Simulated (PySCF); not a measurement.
# The cost of calculations on C6H7NSi

C6H7NSi (SMILES C[SiH]1C=CC=C1C#N) has 15 atoms, and is taken here as neutral and with spin multiplicity 1. A TDDFT calculation at the PBE0/def2-SVPD level (220 basis functions) finished in 30 s in PySCF, on 1 thread of an Arm Neoverse V2. Every run below took under a minute.

Neighbour distances include: Si–C 1.89 to 1.91 Å, C–N 1.15 Å, C–C 1.34 to 1.45 Å, Si–H 1.47 Å. TDDFT calculations with polarisability, computed with PySCF 2.14.0 (with in-house routines). Settings: density fitting. Each run used 1 thread of an Arm Neoverse V2.
- PBE0 (def2-SVPD, 220 functions; 6 singlets and 2 triplets): 30 s; lowest singlet excitation 3.99 eV, HOMO–LUMO gap 4.66 eV
- mPW1PW91 (6-31G, 90 functions; 6 singlets; Tamm–Dancoff): 6.8 s; lowest singlet excitation 4.55 eV, HOMO–LUMO gap 4.80 eV

No ratio is drawn from the two times, since the runs differ in settings.

Each time is the wall time of a single run on a host shared with other jobs, which makes it rough. The results hold for the settings shown, and need not be converged.
